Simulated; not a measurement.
# Timings for C2H2OSe: PBE, CCSD(T) and more

C2H2OSe has 6 atoms, and is taken here as neutral and with spin multiplicity 1. A run at the CCSD(T)/def2-TZVPP level (169 basis functions) needed 3.8 min, on 2 threads of an Arm Neoverse V1.

Neighbour distances: C–O 1.16 Å, C–C 1.35 Å, Se–H 1.47 Å. No bond of normal length joins C2O and H2Se, which come within 3.01 Å. Single points, computed with an electronic-structure code. Settings: def2-TZVPP (169 functions). Hardware for each run: 2 threads of an Arm Neoverse V1.

| Method | Energy (hartree) | Correlation energy (hartree) | HOMO–LUMO gap (eV) | Wall time | Notes |
| --- | --- | --- | --- | --- | --- |
| PBE-D4 | −2553.50115 | – | – | 8.0 s |  |
| r²SCAN-D4 | −2553.93470 | – | – | 17 s |  |
| B3LYP-D4 | −2554.07920 | – | – | 14 s |  |
| PBE0-D4 | −2553.56790 | – | 1.88 | 8.5 s |  |
| ωB97M-V | −2553.84960 | – | – | 56 s |  |
| CCSD(T) | −2552.30605 | −0.83895 | – | 3.8 min | 12 frozen orbitals |

With matching settings and hardware, r²SCAN-D4 took about 2.1 times as long as PBE-D4, ωB97M-V about 6.9 times and CCSD(T) about 29 times.

The CCSD(T) run was launched with `dft run in.yaml --threads 2 --pin off --events-out ev --progress --plain --max-ram 4352MiB`.

Times are wall-clock times, each measured once on a shared host, where other jobs can slow it. The times of the program are those of a development build of December 2026. Unless noted, its times include a search for a lower state from other starts. The results hold for the settings shown, and need not be converged.
